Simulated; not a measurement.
How long does CCSD(T) take for C2H10B4Si?

C2H10B4Si has 17 atoms, and is taken here as neutral and with spin multiplicity 1. A run at the CCSD(T)/def2-SVP level (152 basis functions) took 28 s, on 4 threads of an Arm Neoverse V1, building on an earlier run. Every run below took under a minute.

Neighbour distances include: B–Si 2.01 Å, C–C 1.43 Å, B–C 1.53 to 1.76 Å, B–B 1.75 to 1.79 Å. Single points, run with an electronic-structure code. Settings: no search from other starts; started from an earlier run. Each one ran with 4 threads of an Arm Neoverse V1.

Method        Basis                      Energy (hartree)  Correlation energy (hartree)  HOMO–LUMO gap (eV)  Dipole (D)  Wall time  Notes
LDA           def2-TZVP (283 functions)  −468.12835        –                             5.02                –           2.4 s
PBE-D4        def2-TZVP (283 functions)  −470.77038        –                             5.08                1.83        4.8 s      also forces
r²SCAN-D4     def2-TZVP (283 functions)  −471.04958        –                             5.46                –           8.0 s
CAM-B3LYP-D4  def2-TZVP (283 functions)  −471.06977        –                             9.38                –           7.0 s
PBE0-D4       def2-TZVP (283 functions)  −470.84260        –                             7.04                –           7.0 s
PBE-QIDH      def2-TZVP (283 functions)  −470.70418        –                             –                   –           11 s       11 frozen orbitals
MP2           def2-TZVP (283 functions)  −470.14638        −0.89601                      –                   –           6.0 s      11 frozen orbitals
CCSD(T)       def2-SVP (152 functions)   −469.83998        −0.87350                      –                   –           28 s       11 frozen orbitals

No ratio to PBE-D4/def2-TZVP is drawn for the higher levels, since the runs differ in settings.

The CCSD(T)/def2-SVP run was launched with:
    dft run in.yaml --threads 4 --pin off --events-out ev --progress --plain --max-ram 4787MiB

Times are wall-clock times, each measured once on a host shared with other jobs, which makes it rough. The program was a development build of December 2026, and later builds may differ in speed. Results belong to these settings; their convergence is not shown here.
